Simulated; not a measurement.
Timings for CH5Al2F: HF and r²SCAN

CH5Al2F (SMILES [CH3][Al+][AlH2-][F]) has 9 atoms, and is taken here as neutral and with spin multiplicity 1. A run at the r²SCAN-D4/def2-SVP level (89 basis functions) needed 2.7 s, on 1 thread of an Arm Neoverse V1. Every run below took under ten seconds.

Neighbour distances include: Al–Al 2.55 Å, Al–F 1.66 Å, Al–C 1.99 Å, Al–H 1.58 Å. Single points, computed with an electronic-structure code. Each run used 1 thread of an Arm Neoverse V1.

Method     Basis                    Energy (hartree)  Wall time  Notes
r²SCAN-D4  def2-SVP (89 functions)  −625.45377        2.7 s      no search from other starts
HF         STO-3G (33 functions)    −616.37989        0.18 s

No cost ratio is given, since the runs differ in settings.

The r²SCAN-D4/def2-SVP run was launched with:
    dft run input.yaml --threads 1 --pin off --max-ram 2610MiB --events-out events.jsonl --progress --plain --runs-dir runs

Each time is the wall time of a single run on a shared host, where other jobs can slow it. The times of the program are those of a development build of December 2026. Unless noted, its times include a search for a lower state from other starts. The results hold for the settings shown, and need not be converged.
